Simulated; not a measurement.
# Ba8Ti8O23I at 2 levels of theory: results, times and hardware

The system is a supercell of composition Ba8Ti8O23I with a charge of +1 per cell. A run at the HSE06 level (40 atoms, 1×1×1 shifted k mesh) took 96 s, on 7 threads of an Arm Neoverse V2. Every run below took under five minutes.

Cell: 40 atoms, edges of 7.940 Å, angles of 90°, 12.52 Å³ per atom. Single points with forces, populations and analysis of states, run with an electronic-structure code. Settings: a 1×1×1 shifted k mesh; no spin polarisation; symmetry off. Each run used 7 threads of an Arm Neoverse V2.
- r²SCAN (plane waves to 500 eV with PAW): 15 s; gap 2.73 eV, largest force 0.194 eV/Å
- HSE06 (plane waves to 420 eV with PAW): 96 s; gap 3.77 eV, largest force 0.389 eV/Å

No ratio is drawn from the two times, since the runs differ in settings.

The HSE06 run was launched with `dft run in.yaml --threads 7 --pin off --max-ram 13300MiB --runs-dir r --events-out ev --progress --plain`.

Times are wall-clock times, each measured once on a host shared with other jobs, which makes it rough. The program was a development build of December 2026, and later builds may differ in speed. Gaps lie between the cell's highest filled and lowest empty level on the k mesh. The 1×1×1 mesh is coarse, and a denser one would cost more. Results belong to these settings; their convergence is not shown here.
